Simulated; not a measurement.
# GeSi5: results and run times by method

The system is a crystal of composition GeSi5. A run at the r²SCAN level (6 atoms, 12×12×12 k mesh) finished in 3.6 min, on 1 thread of an Intel Xeon at 2.5 GHz (Skylake/Cascade Lake). Every run below took under five minutes.

Cell: 6 atoms, space group Imm2, edges of 6.750 Å, angles of 146.4°, 60° and 131.8°, 20.93 Å³ per atom. Single points, computed with an electronic-structure code. Settings: a 12×12×12 k mesh; no spin polarisation. Each run used 1 thread of an Intel Xeon at 2.5 GHz (Skylake/Cascade Lake).
- PBE (plane waves to 420 eV with PAW; started from an earlier run; also analysis of states): 2.1 min; gap 0.58 eV
- r²SCAN (plane waves to 500 eV with PAW; also forces and stress): 3.6 min; gap 0.77 eV, pressure −1.7 GPa, largest force 0.089 eV/Å

No cost ratio is given, since the runs differ in settings.

The r²SCAN run was launched with `dft run input.yaml --threads 1 --pin off --max-ram 2560MiB --backend cpu --events-out ev --progress --plain --runs-dir out`.

Each time is the wall time of a single run on a shared host, where other jobs can slow it. The times of the program are those of a development build of December 2026. Gaps are read on the k mesh, which can miss the band edges. The results hold for the settings shown, and need not be converged.
